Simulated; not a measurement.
# Ge13Si11O48: results and run times by method

The system is a periodic cell of composition Ge13Si11O48. A run at the HSE06 level (72 atoms, 1×1×1 k mesh) took 4.3 min, on 7 threads of an Arm Neoverse V2.

Starting cell: 72 atoms, space group P1, edges of 9.946, 9.946 and 11.162 Å, angles of 90°, 90° and 120°, 13.28 Å³ per atom. Relaxation of the atoms and part of the cell, computed with an electronic-structure code. Further output: populations. Settings: plane waves to 420 eV with PAW; a 1×1×1 shifted k mesh; no spin polarisation. PBEsol took 50 s on 7 threads of an Arm Neoverse V2. Result: relaxed volume 13.19 Å³/atom, gap 4.99 eV.

Another cell: 72 atoms, space group P1, edges of 9.964, 9.906 and 11.111 Å, angles of 90°, 90° and 120°, 13.19 Å³ per atom. Single point with forces, populations and analysis of states, run with an electronic-structure code. Settings: plane waves to 420 eV with PAW; a 1×1×1 k mesh; no spin polarisation. HSE06 took 4.3 min on 7 threads of an Arm Neoverse V2. Result: gap 6.08 eV, largest force 0.448 eV/Å.

Times are wall-clock times, each measured once on a shared host, where other jobs can slow it. The times of the program are those of a development build of December 2026. Gaps are read on the k mesh, which can miss the band edges. The 1×1×1 mesh is coarse, and a denser one would cost more. The results hold for the settings shown, and need not be converged.
